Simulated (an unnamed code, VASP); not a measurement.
# Cs3Pt at 2 levels of theory: results, times and hardware

The system is a crystal of composition Cs3Pt. A relaxation of cell and atoms at the r²SCAN level (4 atoms, 3×3×3 k mesh) finished in 3.9 min in VASP, with 1 MPI rank on an Intel Xeon.

Starting cell: 4 atoms, space group Pm-3m, edges of 5.574 Å, angles of 90°, 43.29 Å³ per atom. Relaxation of cell and atoms, computed with VASP 6.6.1. Settings: plane waves to 550 eV with PAW (Cs_sv, Pt); a 3×3×3 k mesh; no spin polarisation. r²SCAN took 3.9 min with 1 MPI rank on an Intel Xeon. Result: relaxed volume 43.74 Å³/atom, no gap.

The time of r²SCAN includes a first relaxation with PBE, which took 46 s.

Starting cell: 4 atoms, space group Fm-3m, edges of 6.633 Å, angles of 60°, 51.59 Å³ per atom. Relaxation of cell and atoms, run with the unnamed code. Settings: plane waves to 420 eV with PAW; a 10×10×10 k mesh; no spin polarisation; PBE. Result: relaxed volume 44.48 Å³/atom, no gap.

Each step of the r²SCAN run was launched with `mpirun -np 1 vasp_std > vasp.out`.

Each time is the wall time of a single run on a shared host, where other jobs can slow it. The unnamed code was a development build of December 2026. The results hold for the settings shown, and need not be converged.
